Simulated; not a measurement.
# What HF and r²SCAN cost for Al2Sn2H6

Al2Sn2H6 has 10 atoms, and is taken here as neutral and with spin multiplicity 1. A run at the r²SCAN-D4/def2-SVP level (118 basis functions) needed 3.6 s, on 2 threads of an Arm Neoverse V1. Every run below took under ten seconds.

Neighbour distances include: Sn–Sn 3.03 Å, Al–Sn 2.69 to 2.83 Å, Al–Al 2.66 Å, Sn–H 2.07 to 2.08 Å. Single points, computed with an electronic-structure code. Hardware for each run: 2 threads of an Arm Neoverse V1.
- r²SCAN-D4 (def2-SVP, 118 functions; no search from other starts; core potential): 3.6 s; energy −917.01302 hartree
- HF (STO-3G, 78 functions): 1.5 s; energy −12407.96909 hartree

No cost ratio is given, since the runs differ in settings.

The r²SCAN-D4/def2-SVP run was launched with `dft run input.yaml --threads 2 --pin off --max-ram 4350MiB --events-out events.jsonl --progress --plain --runs-dir runs`.

Each time is the wall time of a single run on a host shared with other jobs, which makes it rough. The times of the program are those of a development build of December 2026. Unless noted, its times include a search for a lower state from other starts. Results belong to these settings; their convergence is not shown here.
